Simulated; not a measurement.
# C3H6O2Se at 3 levels of theory: results, times and hardware

C3H6O2Se (SMILES COC(=O)C[SeH]) has 12 atoms, and is taken here as neutral and with spin multiplicity 1. A run at the CCSD(T)/def2-SVP level (132 basis functions) took 23 s, on 4 threads of an Arm Neoverse V1. Every run below took under a minute.

Neighbour distances include: C–Se 1.96 Å, C–O 1.20 to 1.42 Å, C–C 1.50 Å, Se–H 1.47 Å. Single points, run with an electronic-structure code. Each one ran with 4 threads of an Arm Neoverse V1.
- MP2 (def2-TZVPP, 287 functions; 14 frozen orbitals): 6.6 s; energy −2668.01761 hartree, correlation energy −1.23622 hartree
- CCSD(T) (def2-SVP, 132 functions; 14 frozen orbitals): 23 s; energy −2667.24965 hartree, correlation energy −1.07961 hartree

No ratio is drawn from the two times, since the runs differ in settings.

Another geometry was used too. Neighbour distances include: C–Se 1.96 Å, C–O 1.20 to 1.42 Å, C–C 1.51 Å, Se–H 1.44 Å. Single point, computed with an electronic-structure code. Settings: def2-SVP (132 functions); no search from other starts. r²SCAN-D4 took 1.7 s on 4 threads of an Arm Neoverse V1. Result: energy −2669.28600 hartree.

The CCSD(T)/def2-SVP run was launched with `dft run input.yaml --threads 4 --pin off --max-ram 7830MiB --events-out events.jsonl --progress --plain --runs-dir runs`.

Each time is the wall time of a single run on a host shared with other jobs, which makes it rough. The program was a development build of December 2026, and later builds may differ in speed. Unless noted, its times include a search for a lower state from other starts. Results belong to these settings; their convergence is not shown here.
